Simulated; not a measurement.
# What PBE and PBE0 cost for Si8H20O26

Si8H20O26 has 54 atoms, and is taken here with a charge of +1 and with spin multiplicity 2. A run at the PBE0-D4/def2-SVP level (608 basis functions) needed 31 s, on one NVIDIA H100 GPU and 2 threads of an AMD EPYC 7R13 (Zen 3). Every run below took under a minute.

Neighbour distances: Si–O 1.62 to 2.04 Å, O–H 0.97 to 1.01 Å. No bond of normal length joins Si7H16O22 and SiH4O4, which come within 1.76 Å. Single points, run with an electronic-structure code. Settings: def2-SVP (608 functions); unrestricted; no search from other starts; density fitting. Hardware for each run: one NVIDIA H100 GPU and 2 threads of an AMD EPYC 7R13 (Zen 3).
- PBE-D4 (started from an earlier run): 18 s; energy −4279.75696 hartree
- PBE0-D4: 31 s; energy −4279.91958 hartree
- r²SCANh-D4 (started from an earlier run): 32 s; energy −4281.66927 hartree

No ratio to PBE-D4 is drawn for PBE0-D4 or r²SCANh-D4, because of different settings or a start from an earlier run.

The PBE0-D4 run was launched with `dft run in.yaml --threads 2 --pin off --events-out ev --progress --plain --max-ram 22528MiB --backend cuda --devices 0, --max-vram 18GiB`.

Times are wall-clock times, each measured once on a shared host, where other jobs can slow it. Other jobs may have used the GPU too. The times of the program are those of a development build of December 2026. The results hold for the settings shown, and need not be converged.
